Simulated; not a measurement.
# C6H3FSe: results and run times by method

C6H3FSe (SMILES C#Cc1cc[se]c1F) has 11 atoms, and is taken here as neutral and with spin multiplicity 1. A run at the CCSD(T)/def2-SVP level (145 basis functions) finished in 1.7 min, on 2 threads of an Arm Neoverse V1. Every run below took under five minutes.

Neighbour distances: C–Se 1.87 Å, C–F 1.32 Å, C–C 1.22 to 1.44 Å, C–H 1.07 to 1.09 Å. Single points, run with an electronic-structure code. Each run used 2 threads of an Arm Neoverse V1.

| Method | Basis | Energy (hartree) | Correlation energy (hartree) | Wall time | Notes |
| --- | --- | --- | --- | --- | --- |
| MP2 | def2-TZVPP (307 functions) | −2729.69364 | −1.44313 | 24 s | 16 frozen orbitals |
| CCSD(T) | def2-SVP (145 functions) | −2728.82831 | −1.25726 | 1.7 min | 16 frozen orbitals |

No cost ratio is given, since the runs differ in settings.

Another geometry was used too. Neighbour distances: C–Se 1.86 Å, C–F 1.33 Å, C–C 1.20 to 1.43 Å, C–H 1.05 to 1.08 Å. Single point, run with an electronic-structure code. Settings: def2-SVP (145 functions); no search from other starts. r²SCAN-D4 took 4.8 s on 2 threads of an Arm Neoverse V1. Result: energy −2731.01513 hartree, HOMO–LUMO gap 4.11 eV.

The CCSD(T)/def2-SVP run was launched with `dft run input.yaml --threads 2 --pin off --max-ram 5220MiB --events-out events.jsonl --progress --plain --runs-dir runs`.

Times are wall-clock times, each measured once on a shared host, where other jobs can slow it. The times of the program are those of a development build of December 2026. Unless noted, its times include a search for a lower state from other starts. Results belong to these settings; their convergence is not shown here.
